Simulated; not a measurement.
# Si11PN16: results and run times by method

The system is a supercell of composition Si11PN16 with a charge of −1 per cell. A run at the HSE06 level (28 atoms, 1×1×1 shifted k mesh) finished in 4.4 s, on 8 threads of an Intel Xeon 6975P-C (Granite Rapids), building on an earlier run. Every run below took under ten seconds.

Cell: 28 atoms, edges of 7.663, 7.663 and 5.852 Å, angles of 90°, 90° and 120°, 10.63 Å³ per atom. Single points with forces, computed with an electronic-structure code. Settings: a 1×1×1 shifted k mesh; no spin polarisation. Hardware for each run: 8 threads of an Intel Xeon 6975P-C (Granite Rapids).

| Method | Basis | Gap (eV) | Largest force (eV/Å) | Wall time | Notes |
| --- | --- | --- | --- | --- | --- |
| LDA | PAW (an earlier set), 420 eV | 2.68 | 0.284 | 0.78 s |  |
| PBE | PAW (an earlier set), 550 eV | 2.77 | 0.006 | 1.0 s |  |
| r²SCAN | PAW (an earlier set), 500 eV | 3.18 | 0.504 | 1.3 s |  |
| HSE06 | PAW (an earlier set), 420 eV | 4.01 | 0.601 | 4.4 s | started from an earlier run; also populations and analysis of states |

No ratio to PBE is drawn for r²SCAN or HSE06, since the runs differ in settings. The gap is 1.33 eV wider with HSE06 than with LDA.

The HSE06 run was launched with `dft run input.yaml --threads 8 --pin off --max-ram 18841MiB --backend cpu --events-out ev --progress --plain --runs-dir out`.

Times are wall-clock times, each measured once on a shared host, where other jobs can slow it. The program was a development build of December 2026, and later builds may differ in speed. Gaps lie between the cell's highest filled and lowest empty level on the k mesh. The 1×1×1 mesh is coarse, and a denser one would cost more. Results belong to these settings; their convergence is not shown here.
